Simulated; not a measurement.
# How long does r²SCAN take for C2H2FGa?

C2H2FGa (SMILES C=[C-][Ga+][F]) has 6 atoms, and is taken here as neutral and with spin multiplicity 3, which need not be its ground state. A run at the r²SCAN-D4/def2-SVP level (84 basis functions) took 7.8 s, on 1 thread of an Intel Xeon at 2.5 GHz (Skylake/Cascade Lake). Every run below took under a minute.

Neighbour distances: Ga–F 1.80 Å, Ga–C 2.05 Å, C–C 1.29 Å, C–H 1.09 Å. Single points, run with an electronic-structure code. Settings: unrestricted. Each one ran with 1 thread of an Intel Xeon at 2.5 GHz (Skylake/Cascade Lake).

| Method | Basis | Energy (hartree) | Wall time | Notes |
| --- | --- | --- | --- | --- |
| r²SCAN-D4 | def2-SVP (84 functions) | −2101.54533 | 7.8 s | no search from other starts |
| HF | STO-3G (35 functions) | −2074.86933 | 13 s |  |

No ratio is drawn from the two times, since the runs differ in settings. ⟨S²⟩ of the unrestricted determinant reaches 2.45, against 2.00 for a pure spin state.

The r²SCAN-D4/def2-SVP run was launched with `dft run input.yaml --threads 1 --pin off --max-ram 2610MiB --events-out events.jsonl --progress --plain --runs-dir runs`.

Times are wall-clock times, each measured once on a host shared with other jobs, which makes it rough. The times of the program are those of a development build of December 2026. Unless noted, its times include a search for a lower state from other starts. The results hold for the settings shown, and need not be converged.
